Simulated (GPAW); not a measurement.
# What PBE and r²SCAN cost for Cu6

The system is a slab of composition Cu6. A run at the r²SCAN level (6 atoms, 12×12×1 k mesh) needed 4.2 min in GPAW, on 1 thread of an Intel Xeon Platinum 8488C (Sapphire Rapids). Every run below took under five minutes.

Cell: 6 atoms, edges of 2.556, 2.556 and 25.436 Å, angles of 90°, 90° and 120°. Single points with forces, run with GPAW 26.7.0. Settings: plane waves to 450 eV with PAW; a 12×12×1 k mesh; no spin polarisation. Each run used 1 thread of an Intel Xeon Platinum 8488C (Sapphire Rapids).

| Method | Gap (eV) | Largest force (eV/Å) | Wall time |
| --- | --- | --- | --- |
| PBE | none | 0.023 | 2.2 min |
| r²SCAN | none | 0.219 | 4.2 min |

With matching settings and hardware, r²SCAN took about 1.9 times as long as PBE.

The r²SCAN run was launched with `OMP_NUM_THREADS=1 python run.py`.

Times are wall-clock times, each measured once on a host shared with other jobs, which makes it rough. The results hold for the settings shown, and need not be converged.
